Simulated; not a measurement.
# The cost of calculations on C4H9BOS

C4H9BOS (SMILES CCC1COBS1) has 16 atoms, and is taken here as neutral and with spin multiplicity 1. A run at the CCSD(T)/def2-SVP level (147 basis functions) took 26 s, on 4 threads of an Arm Neoverse V2. Every run below took under a minute.

Neighbour distances include: C–S 1.87 Å, B–S 1.81 Å, C–O 1.43 Å, B–O 1.37 Å. Single points, run with an electronic-structure code. Each one ran with 4 threads of an Arm Neoverse V2.

| Method | Basis | Energy (hartree) | Correlation energy (hartree) | Wall time | Notes |
| --- | --- | --- | --- | --- | --- |
| MP2 | def2-TZVPP (354 functions) | −655.16279 | −1.19365 | 8.1 s | 11 frozen orbitals |
| CCSD(T) | def2-SVP (147 functions) | −654.61121 | −1.06547 | 26 s | 11 frozen orbitals |

No cost ratio is given, since the runs differ in settings.

Another geometry was used too. Neighbour distances include: C–S 1.85 Å, B–S 1.79 Å, C–O 1.41 Å, B–O 1.33 Å. Single point, computed with an electronic-structure code. Settings: def2-SVP (147 functions); no search from other starts. r²SCAN-D4 took 1.8 s on 4 threads of an Arm Neoverse V2. Result: energy −655.68886 hartree.

The CCSD(T)/def2-SVP run was launched with `dft run input.yaml --threads 4 --pin off --max-ram 7830MiB --events-out events.jsonl --progress --plain --runs-dir runs`.

Times are wall-clock times, each measured once on a shared host, where other jobs can slow it. The program was a development build of December 2026, and later builds may differ in speed. Unless noted, its times include a search for a lower state from other starts. Results belong to these settings; their convergence is not shown here.
